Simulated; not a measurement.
# How long does CCSD(T) take for B6N7H20?

B6N7H20 has 33 atoms, and is taken here with a charge of +1 and with spin multiplicity 1. A run at the CCSD(T)/def2-SVP level (282 basis functions) needed 20 s, on one NVIDIA H100 GPU and 2 threads of an AMD EPYC 7R13 (Zen 3), building on an earlier run.

Neighbour distances: B–N 1.54 to 1.63 Å, N–H 1.02 to 1.03 Å, B–H 1.21 to 1.22 Å. Single points, run with an electronic-structure code. Settings: no search from other starts. Each one ran with one NVIDIA H100 GPU and 2 threads of an AMD EPYC 7R13 (Zen 3).

| Method | Basis | Energy (hartree) | Correlation energy (hartree) | HOMO–LUMO gap (eV) | Wall time | Notes |
| --- | --- | --- | --- | --- | --- | --- |
| LDA | def2-TZVP (523 functions) | −539.95058 | – | 4.56 | 3.4 s | density fitting; started from an earlier run |
| PBE-D4 | def2-TZVP (523 functions) | −544.12277 | – | 4.69 | 3.7 s | density fitting; started from an earlier run |
| r²SCAN-D4 | def2-TZVP (523 functions) | −544.52654 | – | 5.62 | 3.8 s | density fitting; started from an earlier run |
| HF | 6-31G (157 functions) | −540.90743 | – | 14.31 | 2.9 s |  |
| B3LYP-D4 | 6-31G (157 functions) | −544.56799 | – | 6.92 | 3.2 s |  |
| PBE0-D4 | def2-TZVP (523 functions) | −544.20860 | – | 6.88 | 3.6 s | density fitting; started from an earlier run; also forces |
| ωB97X-V | def2-TZVP (523 functions) | −544.70000 | – | 11.22 | 5.0 s | density fitting; started from an earlier run |
| MP2 | def2-TZVP (523 functions) | −543.45893 | −2.14635 | – | 4.0 s | 13 frozen orbitals; started from an earlier run |
| RPA@PBE | def2-TZVP (523 functions) | −544.67237 | −3.48527 | – | 7.5 s | 13 frozen orbitals; started from an earlier run |
| CCSD(T) | def2-SVP (282 functions) | −542.71154 | −1.97433 | – | 20 s | 13 frozen orbitals; started from an earlier run |

No ratio to PBE-D4/def2-TZVP is drawn for the higher levels, because of different settings or a start from an earlier run.

The CCSD(T)/def2-SVP run was launched with `dft run in.yaml --threads 2 --pin off --events-out ev --progress --plain --max-ram 22528MiB --backend cuda --devices 0, --max-vram 18GiB`.

Times are wall-clock times, each measured once on a host shared with other jobs, which makes it rough. Other jobs may have used the GPU too. The times of the program are those of a development build of December 2026. Results belong to these settings; their convergence is not shown here.
